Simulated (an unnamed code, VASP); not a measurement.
# How long does HSE06 take for BeCAs2?

The system is a crystal of composition BeCAs2. A run at the HSE06 level (4 atoms, 6×6×4 k mesh) needed 24 min in VASP, with 1 MPI rank on an Intel Xeon 6975P-C (Granite Rapids).

Cell: 4 atoms, space group P3m1, edges of 3.427, 3.427 and 5.760 Å, angles of 90°, 90° and 120°, 14.65 Å³ per atom. Single points with forces and stress, run with VASP 6.6.1. Settings: no spin polarisation.

| Method | Basis | k mesh | Gap (eV) | Pressure (GPa) | Largest force (eV/Å) | Wall time | Hardware |
| --- | --- | --- | --- | --- | --- | --- | --- |
| PBE | PAW (As, Be, C), 600 eV | 6×6×4 | none | 2.1 | 0.265 | 34 s | 1 MPI rank, Intel Xeon Platinum 8375C (Ice Lake) |
| r²SCAN | PAW (As, Be, C), 520 eV | 12×12×4 | none | 0.3 | 0.021 | 2.0 min | 1 MPI rank, Intel Xeon 6975P-C (Granite Rapids) |
| HSE06 | PAW (As, Be, C), 520 eV | 6×6×4 | none | −1.7 | 0.119 | 24 min | 1 MPI rank, Intel Xeon 6975P-C (Granite Rapids) |

No ratio to PBE is drawn for r²SCAN or HSE06, since the runs differ in hardware and settings. The times of r²SCAN and HSE06 include a first step with PBE, which took 25 s and 12 s.

Starting cell: 8 atoms, space group P3m1, edges of 3.439, 3.439 and 11.338 Å, angles of 90°, 90° and 120°, 14.51 Å³ per atom. Relaxation of cell and atoms, run with the unnamed code. Settings: plane waves to 500 eV with PAW; a 12×12×2 k mesh; no spin polarisation; r²SCAN+rVV10. Result: relaxed volume 14.64 Å³/atom, no gap.

Each step of the HSE06 run was launched with `mpirun -np 1 vasp_std > vasp.out`.

Times are wall-clock times, each measured once on a host shared with other jobs, which makes it rough. The unnamed code was a development build of December 2026. Results belong to these settings; their convergence is not shown here.
